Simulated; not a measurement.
Sn10H14O: results and run times by method

Sn10H14O has 25 atoms, and is taken here as neutral and with spin multiplicity 3, which need not be its ground state. A run at the PBE0-D4/def2-TZVP level (615 basis functions) took 13 s, on one NVIDIA H100 GPU and 2 threads of an AMD EPYC 7R13 (Zen 3). Every run below took under a minute.

Neighbour distances: Sn–Sn 2.82 to 2.85 Å, Sn–O 1.88 Å, Sn–H 1.74 Å. Single points, computed with an electronic-structure code. Settings: unrestricted. Hardware for each run: one NVIDIA H100 GPU and 2 threads of an AMD EPYC 7R13 (Zen 3).

Method          Basis                      Energy (hartree)  Wall time  Notes
PBE-D4          def2-TZVP (615 functions)  −2226.69964       11 s       no search from other starts; density fitting; core potential; started from an earlier run
PBE0-D4         def2-TZVP (615 functions)  −2226.79519       13 s       no search from other starts; density fitting; core potential
r²SCANh-D3(BJ)  STO-3G (289 functions)     −59738.57839      18 s

No ratio to PBE-D4/def2-TZVP is drawn for PBE0-D4/def2-TZVP or r²SCANh-D3(BJ)/STO-3G, since the runs differ in settings.

The PBE0-D4/def2-TZVP run was launched with:
    dft run in.yaml --threads 2 --pin off --events-out ev --progress --plain --max-ram 32768MiB --backend cuda --devices 0, --max-vram 18GiB

Times are wall-clock times, each measured once on a host shared with other jobs, which makes it rough. Other jobs may have used the GPU too. The program was a development build of December 2026, and later builds may differ in speed. Unless noted, its times include a search for a lower state from other starts. The results hold for the settings shown, and need not be converged.
